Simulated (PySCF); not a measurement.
# C4H13BSi2: results and run times by method

C4H13BSi2 has 20 atoms, and is taken here as neutral and with spin multiplicity 1. An NMR calculation at the PBE0/pcSseg-1 level (198 basis functions) took 26 s in PySCF, on 1 thread of an Arm Neoverse V2.

Neighbour distances include: Si–Si 2.64 Å, Si–C 1.90 to 1.93 Å, B–Si 2.03 Å, B–C 1.57 Å. NMR calculations, run with PySCF 2.14.0 (with in-house routines). Settings: pcSseg-1 (198 functions); density fitting. Each one ran with 1 thread of an Arm Neoverse V2.
- PBE0 (continuum solvent, chloroform): 26 s; mean C shielding 178.0 ppm, mean H shielding 29.30 ppm, HOMO–LUMO gap 5.74 eV
- mPW1PW91: 24 s; mean C shielding 176.8 ppm, mean H shielding 29.40 ppm, HOMO–LUMO gap 5.73 eV

No ratio is drawn from the two times, since the runs differ in settings.

Each time is the wall time of a single run on a shared host, where other jobs can slow it. Results belong to these settings; their convergence is not shown here.
